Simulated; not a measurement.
# How long does PBE0 take for C30H22O10S5?

C30H22O10S5 has 67 atoms, and is taken here with a charge of +1 and with spin multiplicity 2. A run at the PBE0-D4/def2-SVP level (760 basis functions) needed 20 s, on one NVIDIA H100 GPU and 4 threads of an AMD EPYC 7R13 (Zen 3). Every run below took under a minute.

Neighbour distances: C–S 1.73 to 1.75 Å, C–O 1.36 to 1.43 Å, C–C 1.38 to 1.52 Å, C–H 1.09 to 1.11 Å. Single points, run with an electronic-structure code. Settings: def2-SVP (760 functions); unrestricted; no search from other starts; density fitting. Each run used one NVIDIA H100 GPU and 4 threads of an AMD EPYC 7R13 (Zen 3).
- PBE-D4 (started from an earlier run): 12 s; energy −3894.40706 hartree
- HF (started from an earlier run): 22 s; energy −3882.66034 hartree
- PBE0-D4: 20 s; energy −3894.59931 hartree

No ratio to PBE-D4 is drawn for PBE0-D4, since the runs differ in settings. ⟨S²⟩ of the unrestricted determinant reaches 2.26, against 0.75 for a pure spin state.

The PBE0-D4 run was launched with `dft run in.yaml --threads 4 --pin off --events-out ev --progress --plain --max-ram 66560MiB --backend cuda --devices 0, --max-vram 37GiB`.

Times are wall-clock times, each measured once on a shared host, where other jobs can slow it. Other jobs may have used the GPU too. The program was a development build of December 2026, and later builds may differ in speed. Results belong to these settings; their convergence is not shown here.
